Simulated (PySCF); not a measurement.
# What mPW1PW91 and PBE0 cost for C5H15NOSi

C5H15NOSi (SMILES COCC(C)(C)[SiH2]N) has 23 atoms, and is taken here as neutral and with spin multiplicity 1. An NMR calculation at the PBE0/pcSseg-1 level (218 basis functions) finished in 30 s in PySCF, on 1 thread of an Intel Xeon 6975P-C (Granite Rapids).

Neighbour distances include: Si–N 1.74 Å, Si–C 1.91 Å, C–O 1.39 to 1.40 Å, C–C 1.52 to 1.53 Å. NMR calculations, run with PySCF 2.14.0 (with in-house routines). Settings: pcSseg-1 (218 functions); density fitting. Hardware for each run: 1 thread of an Intel Xeon 6975P-C (Granite Rapids).
- PBE0 (also field gradients): 30 s; mean C shielding 141.3 ppm, mean H shielding 29.24 ppm, HOMO–LUMO gap 7.91 eV
- mPW1PW91: 28 s; mean C shielding 140.6 ppm, mean H shielding 29.30 ppm, HOMO–LUMO gap 7.96 eV

No ratio is drawn from the two times, since the runs differ in settings.

Each time is the wall time of a single run on a shared host, where other jobs can slow it. The results hold for the settings shown, and need not be converged.
